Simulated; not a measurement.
# What HF and r²SCAN cost for Si2N3H7

Si2N3H7 (SMILES N#N.N=[SiH2].[SiH4]) has 12 atoms, and is taken here as neutral and with spin multiplicity 1. A run at the r²SCAN-D4/def2-SVP level (113 basis functions) finished in 6.6 s, on 2 threads of an Intel Xeon at 2.5 GHz (Skylake/Cascade Lake). Every run below took under ten seconds.

Neighbour distances: Si–N 1.61 Å, N–N 1.10 Å, Si–H 1.45 to 1.47 Å, N–H 1.01 Å. No bond of normal length joins N2, SiNH3 and SiH4, which come within 2.32 Å. Single points, run with an electronic-structure code. Each run used 2 threads of an Intel Xeon at 2.5 GHz (Skylake/Cascade Lake).

| Method | Basis | Energy (hartree) | Wall time | Notes |
| --- | --- | --- | --- | --- |
| r²SCAN-D4 | def2-SVP (113 functions) | −746.92013 | 6.6 s | no search from other starts |
| HF | STO-3G (40 functions) | −736.36545 | 1.2 s |  |

No cost ratio is given, since the runs differ in settings.

The r²SCAN-D4/def2-SVP run was launched with `dft run input.yaml --threads 2 --pin off --max-ram 4350MiB --events-out events.jsonl --progress --plain --runs-dir runs`.

Times are wall-clock times, each measured once on a host shared with other jobs, which makes it rough. The program was a development build of December 2026, and later builds may differ in speed. Unless noted, its times include a search for a lower state from other starts. Results belong to these settings; their convergence is not shown here.
